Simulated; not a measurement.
# Timings for AlSi23O48: r²SCAN and HSE06

The system is a supercell of composition AlSi23O48 with a charge of −1 per cell. A run at the HSE06 level (72 atoms, 1×1×1 shifted k mesh) finished in 34 s, on one NVIDIA H100 GPU and 2 threads of an AMD EPYC 7R13 (Zen 3). Every run below took under a minute.

Cell: 72 atoms, edges of 9.902, 9.902 and 10.886 Å, angles of 90°, 90° and 120°, 12.84 Å³ per atom. Single points with forces, populations and analysis of states, run with an electronic-structure code. Settings: a 1×1×1 shifted k mesh; no spin polarisation; symmetry off. Hardware for each run: one NVIDIA H100 GPU and 2 threads of an AMD EPYC 7R13 (Zen 3).
- r²SCAN (plane waves to 500 eV with PAW): 9.9 s; gap 6.71 eV, largest force 0.258 eV/Å
- HSE06 (plane waves to 420 eV with PAW): 34 s; gap 7.89 eV, largest force 0.366 eV/Å

No ratio is drawn from the two times, since the runs differ in settings.

Another structure of this composition, at the start: 72 atoms, edges of 8.389, 8.389 and 8.036 Å, angles of 90°, 7.85 Å³ per atom. Relaxation of the atoms, computed with an electronic-structure code. Further output: populations and analysis of states. Settings: plane waves to 420 eV with PAW; a 1×1×1 shifted k mesh; no spin polarisation; symmetry off. HSE06 took 19 s on one NVIDIA GB300 GPU and 8 threads of an Arm Neoverse V2. Result: gap 8.64 eV.

The HSE06 (single point) run was launched with `dft run in.yaml --threads 2 --pin off --max-ram 30400MiB --runs-dir r --events-out ev --progress --plain --backend cuda --devices 0, --max-vram 18GiB`.

Times are wall-clock times, each measured once on a shared host, where other jobs can slow it. Other jobs may have used the GPU too. The times of the program are those of a development build of December 2026. Gaps lie between the cell's highest filled and lowest empty level on the k mesh. The 1×1×1 mesh is coarse, and a denser one would cost more. Results belong to these settings; their convergence is not shown here.
